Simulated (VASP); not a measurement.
What PBEsol and r²SCAN cost for Cs3InBr6

The system is a crystal of composition Cs3InBr6. A run at the r²SCAN+rVV10 level (10 atoms, 4×4×4 k mesh) took 36 min in VASP, with 1 MPI rank on an Intel Xeon.

Cell: 10 atoms, space group Fm-3m, edges of 8.435 Å, angles of 60°, 42.44 Å³ per atom. Single points with forces and stress, computed with VASP 6.6.1. Settings: a 4×4×4 k mesh; no spin polarisation. Hardware for each run: 1 MPI rank on an Intel Xeon.

Method        Basis                          Gap (eV)  Pressure (GPa)  Largest force (eV/Å)  Wall time
PBEsol        PAW (Br, Cs_sv, In_d), 500 eV  2.83      0.0             0.000                 4.1 min
r²SCAN+rVV10  PAW (Br, Cs_sv, In_d), 550 eV  3.48      0.1             0.006                 36 min

No ratio is drawn from the two times, since the runs differ in settings. The time of r²SCAN+rVV10 includes a first step with PBE, which took 5.6 min.

Each step of the r²SCAN+rVV10 run was launched with:
    mpirun -np 1 vasp_std > vasp.out

Each time is the wall time of a single run on a host shared with other jobs, which makes it rough. Gaps are read on the k mesh, which can miss the band edges. The results hold for the settings shown, and need not be converged.
